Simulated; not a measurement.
# The cost of calculations on YNb2N3

The system is a crystal of composition YNb2N3. A run at the r²SCAN level (6 atoms, 12×12×6 k mesh) needed 2.5 min, on 1 thread of an Intel Xeon Platinum 8259CL (Cascade Lake). Every run below took under five minutes.

Cell: 6 atoms, space group P-3m1, edges of 3.235, 3.235 and 7.827 Å, angles of 90°, 90° and 120°, 11.82 Å³ per atom. Single points with forces, stress, bands on a path, DOS, Bader charges, populations and fields on a grid, computed with an electronic-structure code. Settings: a 12×12×6 k mesh; no spin polarisation. Hardware for each run: 1 thread of an Intel Xeon Platinum 8259CL (Cascade Lake).

| Method | Basis | Gap (eV) | Pressure (GPa) | Largest force (eV/Å) | Wall time |
| --- | --- | --- | --- | --- | --- |
| LDA | PAW, 420 eV | none | −12.4 | 0.127 | 1.7 min |
| PBE | PAW, 420 eV | none | 0.0 | 0.000 | 1.7 min |
| r²SCAN | PAW, 500 eV | none | −1.7 | 0.167 | 2.5 min |

No ratio to PBE is drawn for r²SCAN, since the runs differ in settings.

The r²SCAN run was launched with `dft run input.yaml --threads 1 --pin off --max-ram 2560MiB --backend cpu --events-out ev --progress --plain --runs-dir out`.

Times are wall-clock times, each measured once on a shared host, where other jobs can slow it. The times of the program are those of a development build of December 2026. Results belong to these settings; their convergence is not shown here.
